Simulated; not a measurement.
Au4 at 8 levels of theory: results, times and hardware

Au4 has 4 atoms, and is taken here with a charge of −1 and with spin multiplicity 4, which need not be its ground state. A run at the RPA@PBE/def2-TZVPD level (172 basis functions) needed 11 s, on 4 threads of an Arm Neoverse V2, building on an earlier run.

Neighbour distances: Au–Au 2.81 Å. Single points, computed with an electronic-structure code. Settings: def2-TZVPD (172 functions); unrestricted; no search from other starts; core potential; started from an earlier run. Hardware for each run: 4 threads of an Arm Neoverse V2.

Method        Energy (hartree)  Correlation energy (hartree)  Wall time  Notes
PBE-D4        −543.26693        –                             4.1 s
r²SCAN-D4     −543.32826        –                             9.5 s
BHLYP-D4      −542.52893        –                             8.0 s
CAM-B3LYP-D4  −542.88307        –                             8.5 s
PBE0-D4       −543.06472        –                             6.5 s
PBE-QIDH      −542.30874        –                             11 s       no frozen orbitals
MP2           −541.04343        −1.78151                      4.8 s      no frozen orbitals
RPA@PBE       −541.40021        −2.24956                      11 s       no frozen orbitals

No ratio to PBE-D4 is drawn for the higher levels, because of a start from an earlier run.

The RPA@PBE run was launched with:
    dft run in.yaml --threads 4 --pin off --events-out ev --progress --plain --max-ram 3916MiB

Times are wall-clock times, each measured once on a shared host, where other jobs can slow it. The program was a development build of December 2026, and later builds may differ in speed. The results hold for the settings shown, and need not be converged.
